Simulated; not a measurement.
# The cost of calculations on Si2NH5Cl

Si2NH5Cl (SMILES [NH][SiH2][SiH2]Cl) has 9 atoms, and is taken here as neutral and with spin multiplicity 2. A run at the r²SCAN-D4/def2-SVP level (93 basis functions) took 1.7 s, on 2 threads of an Intel Xeon 6975P-C (Granite Rapids). Every run below took under ten seconds.

Neighbour distances include: Si–Cl 2.01 Å, Si–Si 2.41 Å, Si–N 1.64 Å, Si–H 1.45 to 1.47 Å. Single points, computed with an electronic-structure code. Settings: unrestricted. Hardware for each run: 2 threads of an Intel Xeon 6975P-C (Granite Rapids).
- r²SCAN-D4 (def2-SVP, 93 functions; no search from other starts): 1.7 s; energy −1096.44060 hartree
- HF (STO-3G, 37 functions): 0.28 s; energy −1082.44341 hartree

No ratio is drawn from the two times, since the runs differ in settings.

The r²SCAN-D4/def2-SVP run was launched with `dft run input.yaml --threads 2 --pin off --max-ram 4350MiB --events-out events.jsonl --progress --plain --runs-dir runs`.

Times are wall-clock times, each measured once on a shared host, where other jobs can slow it. The program was a development build of December 2026, and later builds may differ in speed. Unless noted, its times include a search for a lower state from other starts. The results hold for the settings shown, and need not be converged.
